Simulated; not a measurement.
Timings for AlSi48C46: PBEsol and HSE06

The system is a supercell of composition AlSi48C46 with a charge of −1 per cell. A run at the HSE06 level (95 atoms, 1×1×1 shifted k mesh) needed 71 s, on one NVIDIA H100 GPU and 2 threads of an AMD EPYC 7R13 (Zen 3). Every run below took under five minutes.

Cell: 95 atoms, edges of 9.234, 10.663 and 10.076 Å, angles of 90°, 10.44 Å³ per atom. Single point with forces, populations and analysis of states, computed with an electronic-structure code. Settings: plane waves to 420 eV with PAW; a 1×1×1 shifted k mesh; no spin polarisation; symmetry off. HSE06 took 71 s on one NVIDIA H100 GPU and 2 threads of an AMD EPYC 7R13 (Zen 3). Result: largest force 0.289 eV/Å.

At one k point in this cell, the results of HSE06 may be off.

Starting cell: 95 atoms, edges of 9.234, 10.663 and 10.076 Å, angles of 90°, 10.44 Å³ per atom. Its atoms' positions may differ from those above. Relaxation of the atoms, run with an electronic-structure code. Further output: populations. Settings: plane waves to 420 eV with PAW; a 1×1×1 shifted k mesh; no spin polarisation; symmetry off. PBEsol took 37 s on one NVIDIA H100 GPU and 2 threads of an AMD EPYC 7R13 (Zen 3). Result: gap 0.75 eV.

The HSE06 run was launched with:
    dft run in.yaml --threads 2 --pin off --max-ram 30400MiB --runs-dir r --events-out ev --progress --plain --backend cuda --devices 0, --max-vram 18GiB

Times are wall-clock times, each measured once on a host shared with other jobs, which makes it rough. Other jobs may have used the GPU too. The times of the program are those of a development build of December 2026. Gaps lie between the cell's highest filled and lowest empty level on the k mesh. The results hold for the settings shown, and need not be converged.
